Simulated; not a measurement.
CH5AlOTe: results and run times by method

CH5AlOTe (SMILES [OH][AlH][CH2][TeH]) has 9 atoms, and is taken here as neutral and with spin multiplicity 1. A run at the r²SCAN-D4/def2-SVP level (97 basis functions) took 1.1 s, on 2 threads of an Intel Xeon 6975P-C (Granite Rapids). Every run below took under ten seconds.

Neighbour distances include: C–Te 2.18 Å, Al–O 1.64 Å, Al–C 1.99 Å, Te–H 1.65 Å. Single points, run with an electronic-structure code. Each run used 2 threads of an Intel Xeon 6975P-C (Granite Rapids).

Method     Basis                    Energy (hartree)  HOMO–LUMO gap (eV)  Wall time  Notes
r²SCAN-D4  def2-SVP (97 functions)  −626.66239        3.82                1.1 s      no search from other starts; core potential
HF         STO-3G (51 functions)    −6900.30439       –                   0.34 s

No ratio is drawn from the two times, since the runs differ in settings.

The r²SCAN-D4/def2-SVP run was launched with:
    dft run input.yaml --threads 2 --pin off --max-ram 4350MiB --events-out events.jsonl --progress --plain --runs-dir runs

Times are wall-clock times, each measured once on a host shared with other jobs, which makes it rough. The times of the program are those of a development build of December 2026. Unless noted, its times include a search for a lower state from other starts. Results belong to these settings; their convergence is not shown here.
